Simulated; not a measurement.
# How long does PBE0-DH take for C4H11B?

C4H11B has 16 atoms, and is taken here with a charge of −1 and with spin multiplicity 2. A run at the PBE0-DH/def2-SVPD level (188 basis functions) finished in 13 s, on 4 threads of an Arm Neoverse V1. Every run below took under a minute.

Neighbour distances: C–C 1.52 to 1.53 Å, B–C 1.55 Å, C–H 1.09 to 1.11 Å, B–H 1.20 Å. Single point with forces, run with an electronic-structure code. Settings: x2c-TZVPPall (309 functions); unrestricted. RPBE took 8.5 s on 4 threads of an Arm Neoverse V1. Result: energy −184.00026 hartree.

Another geometry was used too. Neighbour distances: C–C 1.51 to 1.72 Å, B–C 1.36 Å, C–H 0.94 to 1.17 Å, B–H 1.23 to 1.24 Å. The geometry need not be a minimum. Single point, computed with an electronic-structure code. Settings: def2-SVPD (188 functions); unrestricted. PBE0-DH (5 frozen orbitals) took 13 s on 4 threads of an Arm Neoverse V1. Result: energy −183.35789 hartree.

The PBE0-DH/def2-SVPD run was launched with `dft run in.yaml --threads 4 --pin off --events-out ev --progress --plain --max-ram 10444MiB`.

Times are wall-clock times, each measured once on a shared host, where other jobs can slow it. The times of the program are those of a development build of December 2026. Unless noted, its times include a search for a lower state from other starts. Results belong to these settings; their convergence is not shown here.
